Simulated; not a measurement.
SnCCl3: results and run times by method

The system is a crystal of composition SnCCl3. A run at the r²SCAN level (5 atoms, 8×8×8 k mesh) needed 21 s, on 1 thread of an Arm Neoverse V1.

Cell: 5 atoms, space group Pm-3m, edges of 5.269 Å, angles of 90°, 29.26 Å³ per atom. Single points with forces and stress, run with an electronic-structure code. Settings: an 8×8×8 k mesh; no spin polarisation. Hardware for each run: 1 thread of an Arm Neoverse V1.

Method  Basis        Gap (eV)  Pressure (GPa)  Wall time
PBE     PAW, 420 eV  none      0.4             7.0 s
r²SCAN  PAW, 500 eV  none      −1.0            21 s

No ratio is drawn from the two times, since the runs differ in settings.

The r²SCAN run was launched with:
    dft run input.yaml --threads 1 --pin off --max-ram 2560MiB --backend cpu --events-out ev --progress --plain --runs-dir out

Each time is the wall time of a single run on a shared host, where other jobs can slow it. The program was a development build of December 2026, and later builds may differ in speed. The results hold for the settings shown, and need not be converged.
